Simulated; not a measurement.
# How long does CCSD(T) take for C3H8N2Si?

C3H8N2Si (SMILES CCN[SiH2]C#N) has 14 atoms, and is taken here as neutral and with spin multiplicity 1. A run at the CCSD(T)/def2-SVP level (128 basis functions) finished in 20 s, on 2 threads of an Intel Xeon at 2.7 GHz. Every run below took under a minute.

Neighbour distances include: Si–N 1.73 Å, Si–C 1.88 Å, C–N 1.17 to 1.46 Å, C–C 1.53 Å. Single points, computed with an electronic-structure code. Each one ran with 2 threads of an Intel Xeon at 2.7 GHz.
- MP2 (def2-TZVPP, 309 functions; 10 frozen orbitals): 12 s; energy −517.23914 hartree, correlation energy −1.02287 hartree
- CCSD(T) (def2-SVP, 128 functions; 10 frozen orbitals): 20 s; energy −516.77323 hartree, correlation energy −0.92158 hartree

No ratio is drawn from the two times, since the runs differ in settings.

Another geometry was used too. Neighbour distances include: Si–N 1.71 Å, Si–C 1.87 Å, C–N 1.15 to 1.44 Å, C–C 1.52 Å. Single point, computed with an electronic-structure code. Settings: def2-SVP (128 functions); no search from other starts. r²SCAN-D4 took 2.0 s on 2 threads of an Intel Xeon at 2.7 GHz. Result: energy −517.70797 hartree.

The CCSD(T)/def2-SVP run was launched with `dft run input.yaml --threads 2 --pin off --max-ram 4350MiB --events-out events.jsonl --progress --plain --runs-dir runs`.

Each time is the wall time of a single run on a host shared with other jobs, which makes it rough. The program was a development build of December 2026, and later builds may differ in speed. Unless noted, its times include a search for a lower state from other starts. Results belong to these settings; their convergence is not shown here.
